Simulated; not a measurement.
Timings for CH9BGeSi: B97 and B3LYP

CH9BGeSi (SMILES [BH2][GeH]([CH3])[SiH3]) has 13 atoms, and is taken here as neutral and with spin multiplicity 3, which need not be its ground state. A run at the B3LYP-D3(BJ)/aug-pcseg-2 level (408 basis functions) needed 34 s, on 4 threads of an Intel Xeon Platinum 8259CL (Cascade Lake). Every run below took under a minute.

Neighbour distances include: Ge–Si 2.40 Å, Ge–C 1.96 Å, B–Ge 2.04 Å, Ge–H 1.54 Å. Single point with forces, run with an electronic-structure code. Settings: 6-31G (76 functions); unrestricted; no search from other starts. B97 took 4.5 s on 4 threads of an Intel Xeon Platinum 8259CL (Cascade Lake). Result: energy −2434.14001 hartree, dipole 3.01 D.

Another geometry was used too. Neighbour distances include: Ge–Si 2.38 Å, Ge–C 1.95 Å, B–Ge 2.05 Å, Ge–H 1.54 Å. The geometry need not be a minimum. Single point with forces, run with an electronic-structure code. Settings: aug-pcseg-2 (408 functions); unrestricted. B3LYP-D3(BJ) took 34 s on 4 threads of an Intel Xeon Platinum 8259CL (Cascade Lake). Result: energy −2434.89280 hartree, dipole 2.88 D.

The B3LYP-D3(BJ)/aug-pcseg-2 run was launched with:
    dft run in.yaml --threads 4 --pin off --events-out ev --progress --plain --max-ram 10444MiB

Times are wall-clock times, each measured once on a host shared with other jobs, which makes it rough. The program was a development build of December 2026, and later builds may differ in speed. Unless noted, its times include a search for a lower state from other starts. The results hold for the settings shown, and need not be converged.
